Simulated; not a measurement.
# What HF and r²SCAN cost for SiSbNH6

SiSbNH6 has 9 atoms, and is taken here as neutral and with spin multiplicity 1. A run at the r²SCAN-D4/def2-SVP level (88 basis functions) needed 1.1 s, on 2 threads of an Arm Neoverse V2.

Neighbour distances: Si–N 1.75 Å, Sb–H 1.76 Å, Si–H 1.45 to 1.47 Å, N–H 1.01 Å. No bond of normal length joins SiNH5 and SbH, which come within 2.63 Å. Single points, computed with an electronic-structure code. Each run used 2 threads of an Arm Neoverse V2.
- r²SCAN-D4 (def2-SVP, 88 functions; no search from other starts; core potential): 1.1 s; energy −587.95549 hartree
- HF (STO-3G, 47 functions): 0.26 s; energy −6594.13593 hartree

No cost ratio is given, since the runs differ in settings.

The r²SCAN-D4/def2-SVP run was launched with `dft run input.yaml --threads 2 --pin off --max-ram 4350MiB --events-out events.jsonl --progress --plain --runs-dir runs`.

Times are wall-clock times, each measured once on a host shared with other jobs, which makes it rough. The program was a development build of December 2026, and later builds may differ in speed. Unless noted, its times include a search for a lower state from other starts. The results hold for the settings shown, and need not be converged.
